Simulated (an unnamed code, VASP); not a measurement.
# What r²SCAN cost for BaGe2O3

The system is a crystal of composition BaGe2O3. A relaxation of cell and atoms at the r²SCAN+rVV10 level (6 atoms, 12×12×4 k mesh) finished in 96 s in the unnamed code, on 2 threads of an Arm Neoverse V1.

Starting cell: 6 atoms, space group P-3m1, edges of 3.561, 3.561 and 8.412 Å, angles of 90°, 90° and 120°, 15.39 Å³ per atom. Relaxation of cell and atoms, run with the unnamed code. Settings: plane waves to 500 eV with PAW; a 12×12×4 k mesh; no spin polarisation. r²SCAN+rVV10 took 96 s on 2 threads of an Arm Neoverse V1. Result: relaxed volume 15.59 Å³/atom, gap 0.03 eV.

The cell is the same as at the start above. Single point with forces and stress, run with VASP 6.6.1. Settings: plane waves to 600 eV with PAW (Ba_sv, Ge_d, O); a 9×9×4 k mesh; no spin polarisation; PBEsol. Result: no gap, pressure 1.3 GPa, largest force 0.187 eV/Å.

The r²SCAN+rVV10 run was launched with `dft run input.yaml --threads 2 --pin off --max-ram 2211MiB --backend cpu --events-out ev --progress --plain --runs-dir out`.

Each time is the wall time of a single run on a shared host, where other jobs can slow it. The times of the unnamed code are those of a development build of December 2026. Gaps are read on the k mesh, which can miss the band edges. Results belong to these settings; their convergence is not shown here.
